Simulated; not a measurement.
# Timings for C2H7BrGeSi: r²SCAN, CCSD(T) and more

C2H7BrGeSi (SMILES C=C[SiH]([GeH3])Br) has 12 atoms, and is taken here as neutral and with spin multiplicity 1. A run at the CCSD(T)/def2-SVP level (145 basis functions) finished in 91 s, on 2 threads of an Intel Xeon at 2.5 GHz (Skylake/Cascade Lake).

Neighbour distances include: Si–Br 2.26 Å, Ge–Si 2.39 Å, Si–C 1.87 Å, C–C 1.35 Å. Single points, computed with an electronic-structure code. Hardware for each run: 2 threads of an Intel Xeon at 2.5 GHz (Skylake/Cascade Lake).

| Method | Basis | Energy (hartree) | Correlation energy (hartree) | HOMO–LUMO gap (eV) | Dipole (D) | Wall time | Notes |
| --- | --- | --- | --- | --- | --- | --- | --- |
| PBE0 | def2-SVPD (199 functions) | −5019.60634 | – | 6.47 | 2.11 | 22 s | also forces |
| MP2 | def2-TZVPP (298 functions) | −5017.58003 | −0.98184 | – | – | 42 s | 25 frozen orbitals |
| CCSD(T) | def2-SVP (145 functions) | −5016.72927 | −0.90160 | – | – | 91 s | 25 frozen orbitals |

No ratio to PBE0/def2-SVPD is drawn for MP2/def2-TZVPP or CCSD(T)/def2-SVP, since the runs differ in settings.

Another geometry was used too. Neighbour distances include: Si–Br 2.24 Å, Ge–Si 2.33 Å, Si–C 1.88 Å, C–C 1.32 Å. Single point, computed with an electronic-structure code. Settings: def2-SVP (145 functions); no search from other starts. r²SCAN-D4 took 6.3 s on 2 threads of an Intel Xeon at 2.5 GHz (Skylake/Cascade Lake). Result: energy −5020.28399 hartree, HOMO–LUMO gap 5.28 eV.

The CCSD(T)/def2-SVP run was launched with `dft run input.yaml --threads 2 --pin off --max-ram 5220MiB --events-out events.jsonl --progress --plain --runs-dir runs`.

Times are wall-clock times, each measured once on a host shared with other jobs, which makes it rough. The program was a development build of December 2026, and later builds may differ in speed. Unless noted, its times include a search for a lower state from other starts. Results belong to these settings; their convergence is not shown here.
